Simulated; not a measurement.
GdTiGe: results and run times by method

The system is a periodic cell of composition GdTiGe. A run at the r²SCAN level (24 atoms, 3×3×3 k mesh) took 2.0 min, on 8 threads of an Arm Neoverse V2.

Cell: 24 atoms, space group I4/mmm, edges of 8.139, 8.139 and 8.339 Å, angles of 104.1°, 104.1° and 90°, 21.60 Å³ per atom. Single point with forces, stress, populations and fields on a grid, computed with an electronic-structure code. Settings: plane waves to 420 eV with PAW; a 3×3×3 k mesh; spin-polarised. PBE took 59 s on 8 threads of an Arm Neoverse V2. Result: no gap, pressure 0.1 GPa, largest force 0.029 eV/Å, net moment 69.87 μB.

Another cell: 24 atoms, space group I4/mmm, edges of 8.145, 8.145 and 8.292 Å, angles of 104.2°, 104.2° and 90°, 21.49 Å³ per atom. Single point with forces, stress and populations, run with an electronic-structure code. Settings: plane waves to 500 eV with PAW; a 3×3×3 k mesh; spin-polarised. r²SCAN took 2.0 min on 8 threads of an Arm Neoverse V2. Result: no gap, pressure 0.0 GPa, largest force 0.038 eV/Å, net moment 72.51 μB.

The r²SCAN run was launched with:
    dft run input.yaml --threads 8 --pin off --max-ram 14336MiB --backend cpu --events-out ev --progress --plain --runs-dir out

Times are wall-clock times, each measured once on a shared host, where other jobs can slow it. The times of the program are those of a development build of December 2026. Some runs may not have reached the lowest state. The results hold for the settings shown, and need not be converged.
